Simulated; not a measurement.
# The cost of calculations on Zr2Cl8

Zr2Cl8 has 10 atoms, and is taken here with a charge of −1 and with spin multiplicity 2. A run at the B3LYP-D4/def2-TZVP level (376 basis functions) took 19 s, on one NVIDIA H100 GPU and 2 threads of an AMD EPYC 7R13 (Zen 3), building on an earlier run. Every run below took under five minutes.

Neighbour distances: Zr–Zr 3.63 Å, Zr–Cl 2.32 to 3.16 Å. Single points, run with an electronic-structure code. Settings: def2-TZVP (376 functions); unrestricted; no search from other starts; core potential. Each one ran with one NVIDIA H100 GPU and 2 threads of an AMD EPYC 7R13 (Zen 3).

| Method | Energy (hartree) | Wall time | Notes |
| --- | --- | --- | --- |
| PBE-D4 | −3775.11904 | 12 s | started from an earlier run |
| B3LYP-D4 | −3776.74796 | 19 s | started from an earlier run |
| PBE0-D4 | −3775.35648 | 23 s |  |

No ratio to PBE-D4 is drawn for B3LYP-D4 or PBE0-D4, because of different settings or a start from an earlier run. A busy host probably lengthened the runs of PBE-D4, B3LYP-D4 and PBE0-D4.

The starting geometry is the same as above. Geometry optimisation, run with an electronic-structure code. Settings: def2-SVP (206 functions); unrestricted; no search from other starts; core potential. r²SCAN-D4 took 60 s on one NVIDIA H100 GPU and 2 threads of an AMD EPYC 7R13 (Zen 3). Result: energy −3775.17406 hartree.

The B3LYP-D4/def2-TZVP run was launched with `dft run in.yaml --threads 2 --pin off --events-out ev --progress --plain --max-ram 32768MiB --backend cuda --devices 0, --max-vram 18GiB`.

Times are wall-clock times, each measured once on a shared host, where other jobs can slow it. Other jobs may have used the GPU too. The times of the program are those of a development build of December 2026. Results belong to these settings; their convergence is not shown here.
